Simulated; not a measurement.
# The cost of calculations on Li2MnCoO4

The system is a crystal of composition Li2MnCoO4. A run at the r²SCAN+U level (8 atoms, 6×8×6 k mesh) needed 11 min, on 2 threads of an Arm Neoverse N1.

Cell: 8 atoms, space group P2/m, edges of 5.109, 2.917 and 5.212 Å, angles of 90°, 110.1° and 90°, 9.12 Å³ per atom. Single points with forces, stress and populations, computed with an electronic-structure code. Settings: spin-polarised. Hardware for each run: 2 threads of an Arm Neoverse N1.
- PBE (plane waves to 420 eV with PAW; 8×14×8 mesh; also analysis of states): 7.0 min; gap 0.10 eV, pressure −4.7 GPa, largest force 0.345 eV/Å
- r²SCAN+U (plane waves to 500 eV with PAW; 6×8×6 mesh; U = 3.9 eV on Mn, 3.32 eV on Co; also Bader charges and fields on a grid): 11 min; gap 0.35 eV, pressure −4.1 GPa

No cost ratio is given, since the runs differ in settings.

The r²SCAN+U run was launched with `dft run input.yaml --threads 2 --pin off --max-ram 4096MiB --backend cpu --events-out ev --progress --plain --runs-dir out`.

Each time is the wall time of a single run on a host shared with other jobs, which makes it rough. The times of the program are those of a development build of December 2026. With spin, its times can include a search for a lower state. Gaps are read on the k mesh, which can miss the band edges. The results hold for the settings shown, and need not be converged.
